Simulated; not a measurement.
# The cost of calculations on C3H11BSi

C3H11BSi has 16 atoms, and is taken here with a charge of +1 and with spin multiplicity 2. A run at the PBE0-D4/def2-TZVP level (227 basis functions) took 17 s, on 4 threads of an Arm Neoverse V1.

Neighbour distances include: Si–C 1.92 Å, C–C 1.52 to 1.53 Å, B–C 1.53 Å, Si–H 1.48 to 1.49 Å. Single point with forces, computed with an electronic-structure code. Settings: 6-31G* (96 functions); unrestricted. BLYP-D4 took 9.5 s on 4 threads of an Arm Neoverse V1. Result: energy −434.78923 hartree.

Another geometry was used too. Neighbour distances include: Si–C 1.77 Å, B–Si 2.33 Å, C–C 1.40 Å, B–C 1.41 Å. The geometry need not be a minimum. Single point with forces, run with an electronic-structure code. Settings: def2-TZVP (227 functions); restricted open-shell. PBE0-D4 took 17 s on 4 threads of an Arm Neoverse V1. Result: energy −434.52871 hartree.

The PBE0-D4/def2-TZVP run was launched with `dft run in.yaml --threads 4 --pin off --events-out ev --progress --plain --max-ram 10444MiB`.

Each time is the wall time of a single run on a shared host, where other jobs can slow it. The times of the program are those of a development build of December 2026. Unless noted, its times include a search for a lower state from other starts. Results belong to these settings; their convergence is not shown here.
